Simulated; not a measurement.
Timings for C2H8AlFSi: PBE, CCSD(T) and more

C2H8AlFSi has 13 atoms, and is taken here as neutral and with spin multiplicity 1. A run at the CCSD(T)/def2-TZVPP level (289 basis functions) took 4.3 min, on 4 threads of an Arm Neoverse V1.

Neighbour distances include: Al–F 1.90 Å, Si–C 1.88 Å, Al–C 1.97 Å, C–F 1.63 Å. Single points, run with an electronic-structure code. Hardware for each run: 4 threads of an Arm Neoverse V1.

Method     Basis                       Energy (hartree)  Correlation energy (hartree)  HOMO–LUMO gap (eV)  Dipole (D)  Wall time  Notes
PBE-D4     def2-TZVPP (289 functions)  −712.35387        –                             4.29                1.97        3.5 s      also forces
r²SCAN-D4  def2-TZVPP (289 functions)  −712.70593        –                             4.87                2.03        7.5 s      also forces
PBE0-D4    def2-TZVPP (289 functions)  −712.41918        –                             6.63                –           4.3 s
ωB97M-V    def2-TZVPP (289 functions)  −712.73163        –                             10.66               2.03        17 s       also forces
ωB97X-V    def2-TZVPP (289 functions)  −712.71051        –                             11.09               –           11 s
B2PLYP     def2-TZVPP (289 functions)  −712.47774        –                             –                   –           8.0 s      13 frozen orbitals
MP2        def2-QZVPP (551 functions)  −711.63457        −0.86705                      –                   –           33 s       13 frozen orbitals
CCSD(T)    def2-TZVPP (289 functions)  −711.63681        −0.89423                      –                   –           4.3 min    13 frozen orbitals

On like hardware and at like settings, r²SCAN-D4/def2-TZVPP took about 2.1 times as long as PBE-D4/def2-TZVPP, and ωB97M-V/def2-TZVPP about 4.7 times. No ratio to PBE-D4/def2-TZVPP is drawn for the other higher levels, since the runs differ in settings.

The CCSD(T)/def2-TZVPP run was launched with:
    dft run in.yaml --threads 4 --pin off --events-out ev --progress --plain --max-ram 10444MiB

Each time is the wall time of a single run on a host shared with other jobs, which makes it rough. The program was a development build of December 2026, and later builds may differ in speed. Unless noted, its times include a search for a lower state from other starts. Results belong to these settings; their convergence is not shown here.
